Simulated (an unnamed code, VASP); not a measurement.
# What PBE and r²SCAN cost for HfBSe

The system is a crystal of composition HfBSe. A run at the r²SCAN level (6 atoms, 10×10×5 k mesh) needed 6.2 min in VASP, with 1 MPI rank on an AMD EPYC (Zen 5).

Starting cell: 6 atoms, space group P4/nmm, edges of 3.423, 3.423 and 7.780 Å, angles of 90°, 15.19 Å³ per atom. Relaxation of cell and atoms, computed with the unnamed code. Further output: DOS, Bader charges, populations and fields on a grid. Settings: plane waves to 420 eV with PAW; a 9×9×4 k mesh; no spin polarisation; started from an earlier run. PBE result: relaxed volume 18.88 Å³/atom, no gap.

Another cell: 6 atoms, space group P4/nmm, edges of 3.465, 3.465 and 7.942 Å, angles of 90°, 15.89 Å³ per atom. Single point with forces, stress and fields on a grid, computed with VASP 6.6.1. Settings: plane waves to 550 eV with PAW (B, Hf_pv, Se); a 10×10×5 k mesh; no spin polarisation. r²SCAN took 6.2 min with 1 MPI rank on an AMD EPYC (Zen 5). Result: no gap, pressure −1.9 GPa, largest force 2.667 eV/Å.

The forces show that the atoms are well away from equilibrium. The time of r²SCAN includes a first step with PBE, which took 1.8 min.

Each step of the r²SCAN run was launched with `mpirun -np 1 vasp_std > vasp.out`.

Each time is the wall time of a single run on a shared host, where other jobs can slow it. The unnamed code was a development build of December 2026. Results belong to these settings; their convergence is not shown here.
